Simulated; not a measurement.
# Zr31O64: results and run times by method

The system is a supercell of composition Zr31O64 with a charge of +1 per cell. A run at the HSE06 level (95 atoms, 1×1×1 shifted k mesh) needed 2.6 min, on one NVIDIA H100 GPU and 4 threads of an AMD EPYC 7R13 (Zen 3).

Cell: 95 atoms, edges of 10.256, 10.423 and 10.590 Å, angles of 90°, 99.6° and 90°, 11.75 Å³ per atom. Single point with forces, populations and analysis of states, run with an electronic-structure code. Settings: plane waves to 420 eV with PAW; a 1×1×1 shifted k mesh; spin-polarised; symmetry off. HSE06 took 2.6 min on one NVIDIA H100 GPU and 4 threads of an AMD EPYC 7R13 (Zen 3). Result: gap 0.42 eV, largest force 1.440 eV/Å, net moment 5.00 μB.

At one k point in this cell, the results of HSE06 may be off. The forces show that the atoms are well away from equilibrium.

Starting cell: 95 atoms, edges of 10.256, 10.423 and 10.590 Å, angles of 90°, 99.6° and 90°, 11.75 Å³ per atom. Its atoms' positions may differ from those above. Relaxation of the atoms, computed with an electronic-structure code. Further output: populations. Settings: plane waves to 420 eV with PAW; a 1×1×1 shifted k mesh; spin-polarised; symmetry off. PBEsol took 44 s on one NVIDIA H100 GPU and 4 threads of an AMD EPYC 7R13 (Zen 3). Result: gap 0.09 eV, net moment 5.00 μB.

The HSE06 run was launched with `dft run in.yaml --threads 4 --pin off --max-ram 61750MiB --runs-dir r --events-out ev --progress --plain --backend cuda --devices 0, --max-vram 37GiB`.

Times are wall-clock times, each measured once on a host shared with other jobs, which makes it rough. Other jobs may have used the GPU too. The program was a development build of December 2026, and later builds may differ in speed. With spin, its times can include a search for a lower state. Gaps lie between the cell's highest filled and lowest empty level on the k mesh. Results belong to these settings; their convergence is not shown here.
